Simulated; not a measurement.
Timings for CO2Zn: HF and r²SCAN

CO2Zn (SMILES O=[C]1[O][Zn]1) has 4 atoms, and is taken here as neutral and with spin multiplicity 3, which need not be its ground state. A run at the r²SCAN-D4/def2-SVP level (73 basis functions) finished in 4.2 s, on 1 thread of an Arm Neoverse V1. Every run below took under ten seconds.

Neighbour distances: Zn–O 1.95 Å, Zn–C 2.41 Å, C–O 1.21 to 1.29 Å. Single points, computed with an electronic-structure code. Settings: unrestricted. Hardware for each run: 1 thread of an Arm Neoverse V1.

Method     Basis                    Energy (hartree)  Wall time  Notes
r²SCAN-D4  def2-SVP (73 functions)  −1967.36814       4.2 s      no search from other starts
HF         STO-3G (33 functions)    −1942.50031       5.4 s

No ratio is drawn from the two times, since the runs differ in settings. ⟨S²⟩ of the unrestricted determinant reaches 3.01, against 2.00 for a pure spin state.

The r²SCAN-D4/def2-SVP run was launched with:
    dft run input.yaml --threads 1 --pin off --max-ram 2610MiB --events-out events.jsonl --progress --plain --runs-dir runs

Each time is the wall time of a single run on a host shared with other jobs, which makes it rough. The program was a development build of December 2026, and later builds may differ in speed. Unless noted, its times include a search for a lower state from other starts. Results belong to these settings; their convergence is not shown here.
